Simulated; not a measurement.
# What r²SCAN and CCSD(T) cost for C3H4BClN2

C3H4BClN2 (SMILES Bc1c[nH]nc1Cl) has 11 atoms, and is taken here as neutral and with spin multiplicity 1. A run at the CCSD(T)/def2-SVP level (122 basis functions) finished in 25 s, on 2 threads of an Intel Xeon Platinum 8259CL (Cascade Lake).

Neighbour distances include: C–Cl 1.72 Å, N–N 1.36 Å, C–N 1.33 to 1.35 Å, C–C 1.41 to 1.44 Å. Single points, computed with an electronic-structure code. Hardware for each run: 2 threads of an Intel Xeon Platinum 8259CL (Cascade Lake).

| Method | Basis | Energy (hartree) | Correlation energy (hartree) | Wall time | Notes |
| --- | --- | --- | --- | --- | --- |
| MP2 | def2-TZVPP (284 functions) | −710.23618 | −1.16075 | 14 s | 11 frozen orbitals |
| CCSD(T) | def2-SVP (122 functions) | −709.64747 | −1.01146 | 25 s | 11 frozen orbitals |

No cost ratio is given, since the runs differ in settings.

Another geometry was used too. Neighbour distances include: C–Cl 1.69 Å, N–N 1.34 Å, C–N 1.32 to 1.34 Å, C–C 1.39 to 1.43 Å. Single point, computed with an electronic-structure code. Settings: def2-SVP (122 functions); no search from other starts. r²SCAN-D4 took 2.3 s on 2 threads of an Intel Xeon Platinum 8259CL (Cascade Lake). Result: energy −710.74188 hartree, HOMO–LUMO gap 4.20 eV.

The CCSD(T)/def2-SVP run was launched with `dft run input.yaml --threads 2 --pin off --max-ram 5220MiB --events-out events.jsonl --progress --plain --runs-dir runs`.

Each time is the wall time of a single run on a host shared with other jobs, which makes it rough. The program was a development build of December 2026, and later builds may differ in speed. Unless noted, its times include a search for a lower state from other starts. The results hold for the settings shown, and need not be converged.
